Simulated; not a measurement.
# Timings for CH2KLi: HF and r²SCAN

CH2KLi has 5 atoms, and is taken here as neutral and with spin multiplicity 1. A run at the r²SCAN-D4/def2-SVP level (57 basis functions) took 1.5 s, on 1 thread of an Arm Neoverse V2. Every run below took under ten seconds.

Neighbour distances: K–C 3.09 Å, K–Li 3.14 Å, Li–C 1.91 Å, C–H 1.11 Å. Single points, run with an electronic-structure code. Each one ran with 1 thread of an Arm Neoverse V2.
- r²SCAN-D4 (def2-SVP, 57 functions; no search from other starts): 1.5 s; energy −646.47326 hartree
- HF (STO-3G, 25 functions): 0.10 s; energy −638.87251 hartree

No ratio is drawn from the two times, since the runs differ in settings.

The r²SCAN-D4/def2-SVP run was launched with `dft run input.yaml --threads 1 --pin off --max-ram 2610MiB --events-out events.jsonl --progress --plain --runs-dir runs`.

Each time is the wall time of a single run on a host shared with other jobs, which makes it rough. The times of the program are those of a development build of December 2026. Unless noted, its times include a search for a lower state from other starts. The results hold for the settings shown, and need not be converged.
